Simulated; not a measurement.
# MnN3H9F3: results and run times by method

MnN3H9F3 has 16 atoms, and is taken here with a charge of −1 and with spin multiplicity 6, which need not be its ground state. A run at the RPA@PBE/def2-SVPD level (235 basis functions) finished in 13 s, on 4 threads of an Intel Xeon Platinum 8488C (Sapphire Rapids), building on an earlier run. Every run below took under a minute.

Neighbour distances: Mn–F 2.01 to 2.03 Å, Mn–N 2.33 to 2.37 Å, N–H 1.01 to 1.03 Å. No bond of normal length joins MnN2H6F3 and NH3, which come within 1.99 Å. Single points, computed with an electronic-structure code. Settings: unrestricted; no search from other starts; started from an earlier run. Hardware for each run: 4 threads of an Intel Xeon Platinum 8488C (Sapphire Rapids).

| Method | Basis | Energy (hartree) | Correlation energy (hartree) | Wall time | Notes |
| --- | --- | --- | --- | --- | --- |
| PBE-D4 | def2-SVPD (235 functions) | −1619.30214 | – | 5.5 s |  |
| r²SCAN-D4 | def2-TZVPD (360 functions) | −1620.46442 | – | 12 s |  |
| HF | 6-31G (99 functions) | −1616.75193 | – | 2.8 s |  |
| B3LYP-D4 | 6-31G (99 functions) | −1620.27626 | – | 3.0 s |  |
| HSE06-D4 | def2-TZVPD (360 functions) | −1619.97513 | – | 16 s |  |
| PBE0-D4 | def2-SVPD (235 functions) | −1619.34031 | – | 9.5 s |  |
| MP2 | def2-SVPD (235 functions) | −1618.02453 | −1.49963 | 9.0 s | 11 frozen orbitals |
| RPA@PBE | def2-SVPD (235 functions) | −1618.71606 | −2.31668 | 13 s | 11 frozen orbitals |

No ratio to PBE-D4/def2-SVPD is drawn for the higher levels, because of different settings or a start from an earlier run. The highest filled level lies above zero in at least one run, where the extra charge is then held only by the finite basis.

The RPA@PBE/def2-SVPD run was launched with `dft run in.yaml --threads 4 --pin off --events-out ev --progress --plain --max-ram 8704MiB`.

Each time is the wall time of a single run on a shared host, where other jobs can slow it. The program was a development build of December 2026, and later builds may differ in speed. Results belong to these settings; their convergence is not shown here.
